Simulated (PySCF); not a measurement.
# CH2Cl2Na at 2 levels of theory: results, times and hardware

CH2Cl2Na has 6 atoms, and is taken here with a charge of +1 and with spin multiplicity 1. An NMR calculation at the PBE0/pcSseg-2 level (178 basis functions) finished in 17 s in PySCF, on 1 thread of an Arm Neoverse V2.

Neighbour distances: Na–Cl 2.75 to 2.76 Å, C–Cl 1.78 Å, C–H 1.09 Å. TDDFT calculation with polarisability, computed with PySCF 2.14.0 (with in-house routines). Settings: def2-SVPD (108 functions); density fitting. CAM-B3LYP (6 singlets and 2 triplets) took 9.0 s on 1 thread of an Arm Neoverse V2. Result: lowest singlet excitation 7.02 eV, HOMO–LUMO gap 10.09 eV.

The geometry is the same as above. NMR calculation with field gradients, computed with PySCF 2.14.0 (with in-house routines). Settings: pcSseg-2 (178 functions); density fitting. PBE0 took 17 s on 1 thread of an Arm Neoverse V2. Result: mean C shielding 113.9 ppm, mean H shielding 25.42 ppm, HOMO–LUMO gap 8.08 eV.

Times are wall-clock times, each measured once on a host shared with other jobs, which makes it rough. Results belong to these settings; their convergence is not shown here.
